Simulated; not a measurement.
# C5H2BrF3 at 2 levels of theory: results, times and hardware

C5H2BrF3 (SMILES FCC#CC(F)=C(F)Br) has 11 atoms, and is taken here as neutral and with spin multiplicity 1. A run at the r²SCAN-D4/def2-SVP level (154 basis functions) finished in 2.1 s, on 4 threads of an Arm Neoverse V1.

Neighbour distances: C–Br 1.88 Å, C–F 1.33 to 1.37 Å, C–C 1.20 to 1.45 Å, C–H 1.10 Å. Single points, computed with an electronic-structure code. Each one ran with 4 threads of an Arm Neoverse V1.
- r²SCAN-D4 (def2-SVP, 154 functions; no search from other starts): 2.1 s; energy −3064.36684 hartree
- HF (STO-3G, 60 functions): 0.28 s; energy −3026.84084 hartree

No cost ratio is given, since the runs differ in settings.

The r²SCAN-D4/def2-SVP run was launched with `dft run input.yaml --threads 4 --pin off --max-ram 7830MiB --events-out events.jsonl --progress --plain --runs-dir runs`.

Each time is the wall time of a single run on a host shared with other jobs, which makes it rough. The times of the program are those of a development build of December 2026. Unless noted, its times include a search for a lower state from other starts. Results belong to these settings; their convergence is not shown here.
